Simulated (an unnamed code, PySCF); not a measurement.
# The cost of calculations on C4H4F

C4H4F has 9 atoms, and is taken here with a charge of +1 and with spin multiplicity 1. A run at the B2PLYP/6-31G* level (78 basis functions) finished in 38 s in PySCF, on 1 thread of an Intel Xeon at 2.5 GHz (Skylake/Cascade Lake).

Neighbour distances: C–F 1.27 Å, C–C 1.39 to 1.72 Å, C–H 1.08 to 1.09 Å. Single points, run with PySCF 2.14.0. Hardware for each run: 1 thread of an Intel Xeon at 2.5 GHz (Skylake/Cascade Lake).

| Method | Basis | Energy (hartree) | Correlation energy (hartree) | HOMO–LUMO gap (eV) | Wall time | Notes |
| --- | --- | --- | --- | --- | --- | --- |
| PBE | def2-SVPD (135 functions) | −253.81293 | – | 5.53 | 1.9 min | also forces |
| HF | def2-SVP (90 functions) | −252.67174 | – | 14.99 | 17 s | also forces |
| B3LYP | 6-31G* (83 functions) | −254.27901 | – | 7.54 | 64 s | Cartesian functions; also forces |
| CAM-B3LYP | def2-SVP (90 functions) | −253.97096 | – | 10.49 | 82 s | also forces |
| PBE0 | def2-SVP (90 functions) | −253.81250 | – | 7.94 | 70 s | also forces |
| B2PLYP | 6-31G* (78 functions) | −254.02336 | – | – | 38 s | 5 frozen orbitals |
| CCSD(T) | STO-3G (29 functions) | −249.95967 | −0.30808 | – | 3.6 s | 5 frozen orbitals |

On like hardware and at like settings, PBE0/def2-SVP took about 4.1 times as long as HF/def2-SVP. No ratio to HF/def2-SVP is drawn for B3LYP/6-31G*, B2PLYP/6-31G* or CCSD(T)/STO-3G, since the runs differ in settings.

Neighbour distances: C–F 1.27 Å, C–C 1.39 to 1.72 Å, C–H 1.08 to 1.09 Å. Single point, computed with the unnamed code. Settings: def2-SVP (90 functions); no search from other starts. r²SCAN-D4 result: energy −253.95090 hartree.

The B2PLYP/6-31G* run was launched with `OMP_NUM_THREADS=1 python input.py`.

Each time is the wall time of a single run on a shared host, where other jobs can slow it. The unnamed code was a development build of December 2026. The results hold for the settings shown, and need not be converged.
